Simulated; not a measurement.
# C2H7NO2W: results and run times by method

C2H7NO2W (SMILES C[N]=[W]([CH3])(=[O])[OH]) has 13 atoms, and is taken here as neutral and with spin multiplicity 1. A run at the CCSD(T)/def2-SVP level (137 basis functions) needed 47 s, on 4 threads of an Arm Neoverse V1.

Neighbour distances include: W–O 1.71 to 1.90 Å, W–N 1.75 Å, W–C 2.12 Å, C–N 1.42 Å. Single points, computed with an electronic-structure code. Settings: core potential. Hardware for each run: 4 threads of an Arm Neoverse V1.

| Method | Basis | Energy (hartree) | Correlation energy (hartree) | HOMO–LUMO gap (eV) | Dipole (D) | Wall time | Notes |
| --- | --- | --- | --- | --- | --- | --- | --- |
| LDA | def2-TZVPP (309 functions) | −350.62332 | – | 4.01 | – | 2.3 s |  |
| BLYP-D4 | def2-TZVPP (309 functions) | −352.93216 | – | 4.05 | – | 4.1 s |  |
| B97M-V | def2-TZVPP (309 functions) | −352.93325 | – | 4.56 | – | 19 s |  |
| r²SCAN-D4 | def2-TZVPP (309 functions) | −352.88297 | – | 4.46 | 3.21 | 9.5 s | also forces |
| HSE06-D4 | def2-TZVPP (309 functions) | −352.64164 | – | 5.45 | – | 7.0 s |  |
| PBE0-D4 | def2-TZVPP (309 functions) | −352.65677 | – | 6.23 | – | 6.5 s |  |
| r²SCAN0-D4 | def2-TZVPP (309 functions) | −352.76332 | – | 6.49 | – | 10 s |  |
| B2PLYP | def2-TZVPP (309 functions) | −352.66532 | – | – | – | 14 s | 5 frozen orbitals |
| MP2 | def2-TZVPP (309 functions) | −352.15330 | −1.56558 | – | – | 8.0 s | 5 frozen orbitals |
| RPA@PBE | def2-TZVPP (309 functions) | −352.81129 | −2.31594 | – | – | 14 s | 5 frozen orbitals |
| CCSD(T) | def2-SVP (137 functions) | −351.47242 | −1.26478 | – | – | 47 s | 5 frozen orbitals |

On like hardware and at like settings, B2PLYP/def2-TZVPP took about 6.1 times as long as LDA/def2-TZVPP, MP2/def2-TZVPP about 3.5 times and RPA@PBE/def2-TZVPP about 5.8 times. No ratio to LDA/def2-TZVPP is drawn for r²SCAN-D4/def2-TZVPP or CCSD(T)/def2-SVP, since the runs differ in settings.

The CCSD(T)/def2-SVP run was launched with `dft run in.yaml --threads 4 --pin off --events-out ev --progress --plain --max-ram 11315MiB`.

Times are wall-clock times, each measured once on a host shared with other jobs, which makes it rough. The program was a development build of December 2026, and later builds may differ in speed. Unless noted, its times include a search for a lower state from other starts. The results hold for the settings shown, and need not be converged.
